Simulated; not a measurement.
# Timings for CH7AlOSSi: LDA, CCSD(T) and more

CH7AlOSSi (SMILES C[O][AlH][SiH2]S) has 12 atoms, and is taken here as neutral and with spin multiplicity 1. A run at the CCSD(T)/def2-TZVPP level (286 basis functions) finished in 3.4 min, on 4 threads of a virtual AMD Turin. Every run below took under five minutes.

Neighbour distances include: Si–S 2.15 Å, Al–Si 2.44 Å, Al–O 1.69 Å, C–O 1.40 Å. Single points, computed with an electronic-structure code. Each one ran with 4 threads of a virtual AMD Turin.

| Method | Basis | Energy (hartree) | Correlation energy (hartree) | HOMO–LUMO gap (eV) | Dipole (D) | Wall time | Notes |
| --- | --- | --- | --- | --- | --- | --- | --- |
| LDA | def2-TZVPP (286 functions) | −1043.26166 | – | 3.58 | – | 2.6 s |  |
| revPBE-D4 | def2-TZVPP (286 functions) | −1047.59398 | – | 3.74 | – | 5.5 s |  |
| B97M-V | def2-TZVPP (286 functions) | −1047.54058 | – | 4.14 | – | 11 s |  |
| r²SCAN-D4 | def2-TZVPP (286 functions) | −1047.65113 | – | 4.19 | 2.48 | 6.0 s | also forces |
| HSE06-D4 | def2-TZVPP (286 functions) | −1047.26654 | – | 4.87 | – | 6.5 s |  |
| PBE0-D4 | def2-TZVPP (286 functions) | −1047.29336 | – | 5.64 | – | 5.5 s |  |
| ωB97X-V | def2-TZVPP (286 functions) | −1047.61099 | – | 9.88 | – | 11 s |  |
| PBE-QIDH | def2-TZVPP (286 functions) | −1047.01026 | – | – | – | 8.5 s | 17 frozen orbitals |
| MP2 | def2-QZVPP (534 functions) | −1046.21807 | −0.85265 | – | – | 27 s | 17 frozen orbitals |
| RPA@PBE | def2-TZVPP (286 functions) | −1046.63291 | −1.36946 | – | – | 7.5 s | 17 frozen orbitals |
| CCSD(T) | def2-TZVPP (286 functions) | −1046.21824 | −0.88583 | – | – | 3.4 min | 17 frozen orbitals |

At the same numerical settings on the same kind of machine, PBE-QIDH/def2-TZVPP took about 3.3 times as long as LDA/def2-TZVPP, RPA@PBE/def2-TZVPP about 2.9 times and CCSD(T)/def2-TZVPP about 80 times. No ratio to LDA/def2-TZVPP is drawn for r²SCAN-D4/def2-TZVPP or MP2/def2-QZVPP, since the runs differ in settings.

Times are wall-clock times, each measured once on a host shared with other jobs, which makes it rough. The program was a development build of December 2026, and later builds may differ in speed. Unless noted, its times include a search for a lower state from other starts. The results hold for the settings shown, and need not be converged.
